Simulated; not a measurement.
# The cost of calculations on Si7

Si7 has 7 atoms, and is taken here as neutral and with spin multiplicity 1. A run at the CCSD(T)/def2-TZVP level (259 basis functions) took 72 s, on 4 threads of an Intel Xeon 6975P-C (Granite Rapids), building on an earlier run.

Neighbour distances: Si–Si 2.47 to 2.53 Å. Single points, run with an electronic-structure code. Settings: def2-TZVP (259 functions); no search from other starts; started from an earlier run. Each one ran with 4 threads of an Intel Xeon 6975P-C (Granite Rapids).

| Method | Energy (hartree) | Correlation energy (hartree) | HOMO–LUMO gap (eV) | Wall time | Notes |
| --- | --- | --- | --- | --- | --- |
| PBE-D4 | −2025.53605 | – | 2.11 | 2.1 s |  |
| revPBE-D4 | −2026.15874 | – | 2.12 | 2.0 s |  |
| r²SCAN-D4 | −2026.33413 | – | 2.29 | 4.8 s | also forces |
| LC-ωPBE | −2025.75540 | – | 7.33 | 3.2 s |  |
| PBE0-D4 | −2025.69023 | – | 3.53 | 4.9 s |  |
| RPA@PBE | −2023.68375 | −1.30633 | – | 4.4 s | 35 frozen orbitals |
| CCSD(T) | −2023.36039 | −0.90469 | – | 72 s | 35 frozen orbitals |

No ratio to PBE-D4 is drawn for the higher levels, because of different settings or a start from an earlier run.

The CCSD(T) run was launched with `dft run in.yaml --threads 4 --pin off --events-out ev --progress --plain --max-ram 4787MiB`.

Each time is the wall time of a single run on a shared host, where other jobs can slow it. The program was a development build of December 2026, and later builds may differ in speed. The results hold for the settings shown, and need not be converged.
